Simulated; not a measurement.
# How long does PBE0 take for C14H31BO2?

C14H31BO2 has 48 atoms, and is taken here with a charge of −1 and with spin multiplicity 2. A run at the PBE0-D4/def2-TZVP level (713 basis functions) took 9.0 s, on one NVIDIA H100 GPU and 2 threads of an AMD EPYC 7R13 (Zen 3). Every run below took under five minutes.

Neighbour distances include: B–O 1.36 to 1.37 Å, C–C 1.52 to 1.53 Å, B–C 1.59 Å, O–H 0.96 Å. Single points, computed with an electronic-structure code. Settings: def2-TZVP (713 functions); unrestricted; no search from other starts; density fitting. Each run used one NVIDIA H100 GPU and 2 threads of an AMD EPYC 7R13 (Zen 3).

| Method | Energy (hartree) | Wall time | Notes |
| --- | --- | --- | --- |
| PBE-D4 | −726.86154 | 7.0 s | started from an earlier run |
| LC-ωPBE | −727.34254 | 9.0 s | started from an earlier run |
| PBE0-D4 | −726.95868 | 9.0 s |  |

No ratio to PBE-D4 is drawn for LC-ωPBE or PBE0-D4, because of different settings or a start from an earlier run. The highest filled level lies above zero in at least one run, where the extra charge is then held only by the finite basis.

The starting geometry is the same as above. Geometry optimisation, run with an electronic-structure code. Settings: def2-SVP (393 functions); unrestricted; no search from other starts. r²SCAN-D4 took 2.2 min on one NVIDIA H100 GPU and 2 threads of an AMD EPYC 7R13 (Zen 3). Result: energy −726.55307 hartree.

The highest filled level lies above zero in at least one run, where the extra charge is then held only by the finite basis.

The PBE0-D4/def2-TZVP run was launched with `dft run in.yaml --threads 2 --pin off --events-out ev --progress --plain --max-ram 32768MiB --backend cuda --devices 0, --max-vram 18GiB`.

Each time is the wall time of a single run on a shared host, where other jobs can slow it. Other jobs may have used the GPU too. The program was a development build of December 2026, and later builds may differ in speed. Results belong to these settings; their convergence is not shown here.
